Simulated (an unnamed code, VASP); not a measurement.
# How long does r²SCAN take for Ag2TlBr3?

The system is a crystal of composition Ag2TlBr3. A relaxation of cell and atoms at the r²SCAN+rVV10 level (6 atoms, 6×6×2 k mesh) finished in 87 s in the unnamed code, on 2 threads of an AMD EPYC (Zen 3).

Starting cell: 6 atoms, space group P-3m1, edges of 4.155, 4.155 and 10.473 Å, angles of 90°, 90° and 120°, 26.10 Å³ per atom. Relaxation of cell and atoms, run with the unnamed code. Settings: plane waves to 500 eV with PAW; a 6×6×2 k mesh; no spin polarisation. r²SCAN+rVV10 took 87 s on 2 threads of an AMD EPYC (Zen 3). Result: relaxed volume 26.88 Å³/atom, gap 2.03 eV.

The cell is the same as at the start above. Single point with forces and stress, run with VASP 6.6.1. Settings: plane waves to 500 eV with PAW (Ag, Br, Tl_d); a 6×6×2 k mesh; no spin polarisation; PBEsol. Result: gap 1.37 eV, pressure 0.0 GPa.

The r²SCAN+rVV10 run was launched with `dft run input.yaml --threads 2 --pin off --max-ram 2211MiB --backend cpu --events-out ev --progress --plain --runs-dir out`.

Each time is the wall time of a single run on a host shared with other jobs, which makes it rough. The unnamed code was a development build of December 2026, and later builds may differ in speed. Gaps are read on the k mesh, which can miss the band edges. Results belong to these settings; their convergence is not shown here.
